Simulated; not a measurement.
How long does CCSD(T) take for C2H9NO3Si?

C2H9NO3Si has 16 atoms, and is taken here with a charge of +1 and with spin multiplicity 2. A run at the CCSD(T)/def2-TZVPP level (354 basis functions) took 2.6 min, on one NVIDIA H100 GPU and 2 threads of an AMD EPYC 7R13 (Zen 3). Every run below took under five minutes.

Neighbour distances include: Si–O 1.64 Å, Si–N 1.70 Å, C–N 1.44 Å, O–H 0.96 Å. Single points, run with an electronic-structure code. Settings: unrestricted. Each one ran with one NVIDIA H100 GPU and 2 threads of an AMD EPYC 7R13 (Zen 3).

Method     Basis                       Energy (hartree)  Correlation energy (hartree)  Wall time  Notes
PBE-D4     def2-TZVPP (354 functions)  −651.03887        –                             15 s
r²SCAN-D4  def2-TZVPP (354 functions)  −651.38910        –                             17 s
B3LYP-D4   def2-TZVPP (354 functions)  −651.63629        –                             12 s
PBE0-D4    def2-TZVPP (354 functions)  −651.07834        –                             11 s
ωB97M-V    def2-TZVPP (354 functions)  −651.44030        –                             18 s
B2PLYP     def2-TZVPP (354 functions)  −651.21008        –                             19 s       11 frozen orbitals
MP2        def2-QZVPP (682 functions)  −650.51508        −1.45079                      16 s       11 frozen orbitals
CCSD(T)    def2-TZVPP (354 functions)  −650.48481        −1.44767                      2.6 min    11 frozen orbitals

No ratio to PBE-D4/def2-TZVPP is drawn for the higher levels, because of different settings or searches for a lower state. A busy host probably lengthened several of these runs.

The CCSD(T)/def2-TZVPP run was launched with:
    dft run in.yaml --threads 2 --pin off --events-out ev --progress --plain --max-ram 32768MiB --backend cuda --devices 0, --max-vram 18GiB

Times are wall-clock times, each measured once on a host shared with other jobs, which makes it rough. Other jobs may have used the GPU too. The program was a development build of December 2026, and later builds may differ in speed. Unless noted, its times include a search for a lower state from other starts. Results belong to these settings; their convergence is not shown here.
